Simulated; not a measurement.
# AlSiAsH2 at 2 levels of theory: results, times and hardware

AlSiAsH2 has 5 atoms, and is taken here as neutral and with spin multiplicity 3, which need not be its ground state. A run at the r²SCAN-D4/def2-SVP level (78 basis functions) finished in 2.2 s, on 1 thread of an Intel Xeon 6975P-C (Granite Rapids). Every run below took under ten seconds.

Neighbour distances: Si–As 2.41 Å, Al–As 2.48 Å, Al–Si 2.48 Å, Al–H 1.58 Å. Single points, run with an electronic-structure code. Settings: unrestricted. Hardware for each run: 1 thread of an Intel Xeon 6975P-C (Granite Rapids).

| Method | Basis | Energy (hartree) | Wall time | Notes |
| --- | --- | --- | --- | --- |
| r²SCAN-D4 | def2-SVP (78 functions) | −2768.41882 | 2.2 s | no search from other starts |
| HF | STO-3G (38 functions) | −2734.97200 | 1.3 s |  |

No ratio is drawn from the two times, since the runs differ in settings.

The r²SCAN-D4/def2-SVP run was launched with `dft run input.yaml --threads 1 --pin off --max-ram 2610MiB --events-out events.jsonl --progress --plain --runs-dir runs`.

Each time is the wall time of a single run on a shared host, where other jobs can slow it. The program was a development build of December 2026, and later builds may differ in speed. Unless noted, its times include a search for a lower state from other starts. Results belong to these settings; their convergence is not shown here.
